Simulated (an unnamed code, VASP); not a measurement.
# FeF at 2 levels of theory: results, times and hardware

The system is a crystal of composition FeF. A run at the r²SCAN level (4 atoms, 6×6×4 k mesh) took 26 s in the unnamed code, on 1 thread of an Arm Neoverse V2.

Starting cell: 4 atoms, space group P6_3mc, edges of 3.136, 3.136 and 5.236 Å, angles of 90°, 90° and 120°, 11.15 Å³ per atom. Relaxation of cell and atoms, computed with VASP 6.6.1. Further output: populations. Settings: plane waves to 600 eV with PAW (F, Fe); a 6×6×4 k mesh; spin-polarised; PBE. Result: relaxed volume 11.26 Å³/atom, no gap, net moment 6.31 μB.

Another cell: 4 atoms, space group P6_3mc, edges of 3.171, 3.171 and 5.180 Å, angles of 90°, 90° and 120°, 11.27 Å³ per atom. Single point with forces, stress and populations, computed with the unnamed code. Settings: plane waves to 500 eV with PAW; a 6×6×4 k mesh; spin-polarised. r²SCAN took 26 s on 1 thread of an Arm Neoverse V2. Result: no gap, pressure 26.5 GPa, net moment 6.40 μB.

The r²SCAN run was launched with `dft run input.yaml --threads 1 --pin off --max-ram 2560MiB --backend cpu --events-out ev --progress --plain --runs-dir out`.

Times are wall-clock times, each measured once on a host shared with other jobs, which makes it rough. The times of the unnamed code are those of a development build of December 2026. Some runs may not have reached the lowest state. The results hold for the settings shown, and need not be converged.
